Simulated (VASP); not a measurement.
# CsKMg6 at 2 levels of theory: results, times and hardware

The system is a crystal of composition CsKMg6. A run at the r²SCAN level (8 atoms, 4×4×2 k mesh) finished in 9.5 min in VASP, with 1 MPI rank on an AMD EPYC 7R13 (Zen 3). Every run below took under ten minutes.

Cell: 8 atoms, space group Pm, edges of 6.837, 5.087 and 8.795 Å, angles of 90°, 111.5° and 90°, 35.56 Å³ per atom. Single points with forces and stress, run with VASP 6.6.1. Settings: no spin polarisation.
- PBE (plane waves to 520 eV with PAW (Cs_sv, K_sv, Mg); 4×5×4 mesh): 3.5 min with 1 MPI rank on an Intel Xeon Platinum 8488C (Sapphire Rapids); no gap, pressure −0.1 GPa, largest force 0.063 eV/Å
- r²SCAN (plane waves to 660 eV with PAW (Cs_sv, K_sv, Mg); 4×4×2 mesh): 9.5 min with 1 MPI rank on an AMD EPYC 7R13 (Zen 3); no gap, pressure −0.3 GPa, largest force 0.124 eV/Å

No cost ratio is given, since the runs differ in hardware and settings. The time of r²SCAN includes a first step with PBE, which took 2.0 min. A busy host probably lengthened the run of r²SCAN.

Each step of the r²SCAN run was launched with `mpirun -np 1 vasp_std > vasp.out`.

Each time is the wall time of a single run on a host shared with other jobs, which makes it rough. Results belong to these settings; their convergence is not shown here.
